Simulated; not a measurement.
# Timings for FeCoGe2: PBE, r²SCAN and more

The system is a crystal of composition FeCoGe2. A run at the r²SCAN level (8 atoms, 8×8×8 k mesh) took 14 min, on 4 threads of an Intel Xeon Platinum 8175M (Skylake).

Cell: 8 atoms, space group P2_1, edges of 4.659, 4.642 and 4.661 Å, angles of 90°, 90.2° and 90°, 12.60 Å³ per atom. Single points with forces, stress and populations, run with an electronic-structure code. Settings: spin-polarised. Hardware for each run: 4 threads of an Intel Xeon Platinum 8175M (Skylake).

| Method | Basis | k mesh | Gap (eV) | Pressure (GPa) | Largest force (eV/Å) | Net moment (μB) | Wall time | Notes |
| --- | --- | --- | --- | --- | --- | --- | --- | --- |
| PBE | PAW, 420 eV | 4×4×4 | none | 0.1 | 0.017 | 2.32 | 34 s |  |
| PBEsol | PAW, 420 eV | 8×8×8 | none | −7.5 | 0.077 | 2.23 | 6.2 min | also bands on a path, DOS, Bader charges and fields on a grid |
| r²SCAN | PAW, 500 eV | 8×8×8 | none | −2.6 | 0.312 | 3.31 | 14 min | also bands on a path, DOS, Bader charges and fields on a grid |

No ratio to PBE is drawn for r²SCAN, since the runs differ in settings.

The r²SCAN run was launched with `dft run input.yaml --threads 4 --pin off --max-ram 8192MiB --backend cpu --events-out ev --progress --plain --runs-dir out`.

Each time is the wall time of a single run on a shared host, where other jobs can slow it. The times of the program are those of a development build of December 2026. With spin, its times can include a search for a lower state. Some runs may not have reached the lowest state. Results belong to these settings; their convergence is not shown here.
